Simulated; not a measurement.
# Timings for CH9BNPSi: BLYP, CCSD(T) and more

CH9BNPSi has 14 atoms, and is taken here as neutral and with spin multiplicity 1. A run at the CCSD(T)/def2-TZVPP level (303 basis functions) took 15 min, on 4 threads of an Arm Neoverse V2.

Neighbour distances include: Si–P 2.51 Å, P–N 1.67 Å, B–P 1.97 Å, Si–C 1.87 Å. Single points, run with an electronic-structure code. Each run used 4 threads of an Arm Neoverse V2.

| Method | Basis | Energy (hartree) | Correlation energy (hartree) | HOMO–LUMO gap (eV) | Dipole (D) | Wall time | Notes |
| --- | --- | --- | --- | --- | --- | --- | --- |
| BLYP-D4 | def2-TZVPP (303 functions) | −753.97471 | – | 3.87 | – | 3.1 s |  |
| revPBE-D4 | def2-TZVPP (303 functions) | −753.90254 | – | 3.91 | – | 2.9 s |  |
| B97M-V | def2-TZVPP (303 functions) | −753.87329 | – | 4.32 | – | 12 s |  |
| r²SCAN-D4 | def2-TZVPP (303 functions) | −753.90297 | – | 4.26 | 2.96 | 7.0 s | also forces |
| HSE06-D4 | def2-TZVPP (303 functions) | −753.61237 | – | 4.95 | – | 4.8 s |  |
| PBE0-D4 | def2-TZVPP (303 functions) | −753.63441 | – | 5.71 | – | 4.4 s |  |
| ωB97X-V | def2-TZVPP (303 functions) | −753.88816 | – | 9.92 | – | 11 s |  |
| B2PLYP | def2-TZVPP (303 functions) | −753.65900 | – | – | – | 8.5 s | 13 frozen orbitals |
| MP2 | def2-QZVPP (581 functions) | −752.82564 | −0.85816 | – | – | 36 s | 13 frozen orbitals |
| RPA@PBE | def2-TZVPP (303 functions) | −753.27453 | −1.39558 | – | – | 7.5 s | 13 frozen orbitals |
| CCSD(T) | def2-TZVPP (303 functions) | −752.84474 | −0.90199 | – | – | 15 min | 13 frozen orbitals |

With matching settings and hardware, B2PLYP/def2-TZVPP took about 2.8 times as long as BLYP-D4/def2-TZVPP, RPA@PBE/def2-TZVPP about 2.5 times and CCSD(T)/def2-TZVPP about 300 times. No ratio to BLYP-D4/def2-TZVPP is drawn for r²SCAN-D4/def2-TZVPP or MP2/def2-QZVPP, since the runs differ in settings.

The CCSD(T)/def2-TZVPP run was launched with `dft run in.yaml --threads 4 --pin off --events-out ev --progress --plain --max-ram 10444MiB`.

Each time is the wall time of a single run on a shared host, where other jobs can slow it. The times of the program are those of a development build of December 2026. Unless noted, its times include a search for a lower state from other starts. The results hold for the settings shown, and need not be converged.
